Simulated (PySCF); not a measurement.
How long does PBE0 take for C7H14P?

C7H14P (SMILES C=C[PH+](C)C1CCC1) has 22 atoms, and is taken here with a charge of +1 and with spin multiplicity 1. An NMR calculation at the PBE0/pcSseg-1 level (213 basis functions) took 42 s in PySCF, on 1 thread of an Arm Neoverse V2.

Neighbour distances: C–P 1.78 to 1.80 Å, C–C 1.34 to 1.55 Å, P–H 1.41 Å, C–H 1.09 to 1.10 Å. NMR calculations, computed with PySCF 2.14.0 (with in-house routines). Settings: pcSseg-1 (213 functions); density fitting. Hardware for each run: 1 thread of an Arm Neoverse V2.

Method  Mean C shielding (ppm)  Mean H shielding (ppm)  HOMO–LUMO gap (eV)  Wall time  Notes
KT2     128.3                   27.68                   5.15                53 s
PBE0    129.1                   27.80                   7.35                42 s       continuum solvent, chloroform

No cost ratio is given, since the runs differ in settings.

Each time is the wall time of a single run on a host shared with other jobs, which makes it rough. The results hold for the settings shown, and need not be converged.
